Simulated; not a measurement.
# C2H8O3Si: results and run times by method

C2H8O3Si (SMILES CC(O)O[SiH2]O) has 14 atoms, and is taken here as neutral and with spin multiplicity 1. A run at the r²SCAN-D4/def2-SVP level (128 basis functions) needed 2.2 s, on 2 threads of an Arm Neoverse V2. Every run below took under ten seconds.

Neighbour distances include: Si–O 1.62 to 1.63 Å, C–O 1.39 Å, C–C 1.52 Å, Si–H 1.46 Å. Single points, run with an electronic-structure code. Hardware for each run: 2 threads of an Arm Neoverse V2.

| Method | Basis | Energy (hartree) | Wall time | Notes |
| --- | --- | --- | --- | --- |
| r²SCAN-D4 | def2-SVP (128 functions) | −595.75018 | 2.2 s | no search from other starts |
| HF | STO-3G (42 functions) | −586.62238 | 0.18 s |  |

No cost ratio is given, since the runs differ in settings.

The r²SCAN-D4/def2-SVP run was launched with `dft run input.yaml --threads 2 --pin off --max-ram 4350MiB --events-out events.jsonl --progress --plain --runs-dir runs`.

Times are wall-clock times, each measured once on a host shared with other jobs, which makes it rough. The times of the program are those of a development build of December 2026. Unless noted, its times include a search for a lower state from other starts. Results belong to these settings; their convergence is not shown here.
